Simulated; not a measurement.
# How long does PBE0 take for CH5NOSi2?

CH5NOSi2 (SMILES C1=N[SiH2]O[SiH2]1) has 10 atoms, and is taken here as neutral and with spin multiplicity 1. A geometry optimisation at the PBE0-D4/def2-TZVP level (197 basis functions) finished in 12 s, on 4 threads of an Intel Xeon 6975P-C (Granite Rapids).

Neighbour distances at the start include: Si–O 1.69 to 1.70 Å, Si–N 1.79 Å, Si–C 1.94 Å, C–N 1.29 Å. Geometry optimisation, run with an electronic-structure code. Settings: def2-TZVP (197 functions). PBE0-D4 took 12 s on 4 threads of an Intel Xeon 6975P-C (Granite Rapids). Result: energy −749.81037 hartree, dipole 1.19 D.

Neighbour distances at the start include: Si–O 1.68 to 1.71 Å, Si–N 1.79 Å, Si–C 1.94 Å, C–N 1.26 Å. Geometry optimisation, computed with an electronic-structure code. Settings: def2-SVP (103 functions). PBE-D4 took 4.7 s on 4 threads of an Intel Xeon 6975P-C (Granite Rapids). Result: energy −749.33453 hartree, dipole 1.02 D.

The PBE0-D4/def2-TZVP run was launched with `dft run in.yaml --threads 4 --pin off --events-out ev --progress --plain --max-ram 10444MiB`.

Times are wall-clock times, each measured once on a host shared with other jobs, which makes it rough. The times of the program are those of a development build of December 2026. Unless noted, its times include a search for a lower state from other starts. The results hold for the settings shown, and need not be converged.
